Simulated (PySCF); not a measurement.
# CeH2OF3 at 2 levels of theory: results, times and hardware

CeH2OF3 has 7 atoms, and is taken here as neutral and with spin multiplicity 1. A run at the TPSSh level (99 basis functions) took 13 s in PySCF, on 2 threads of an Arm Neoverse V1, building on an earlier run.

Neighbour distances: Ce–F 2.12 to 2.13 Å, Ce–O 2.57 Å, O–H 0.97 Å. Single points with forces, computed with PySCF 2.14.0. Settings: Ce lcecp-1-SVP with ECP47, F def2-SVP, O def2-SVP, H def2-SVP (99 functions); density fitting; one f electron in the core, outside the multiplicity; started from an earlier run. Each run used 2 threads of an Arm Neoverse V1.

| Method | Energy (hartree) | HOMO–LUMO gap (eV) | Dipole (D) | Wall time |
| --- | --- | --- | --- | --- |
| BLYP | −408.11292 | 5.10 | 6.70 | 13 s |
| TPSSh | −408.16063 | 6.63 | 6.81 | 13 s |

No ratio is drawn from the two times, because of a start from an earlier run.

The TPSSh run was launched with `OMP_NUM_THREADS=2 python run.py`.

Times are wall-clock times, each measured once on a host shared with other jobs, which makes it rough. Results belong to these settings; their convergence is not shown here.
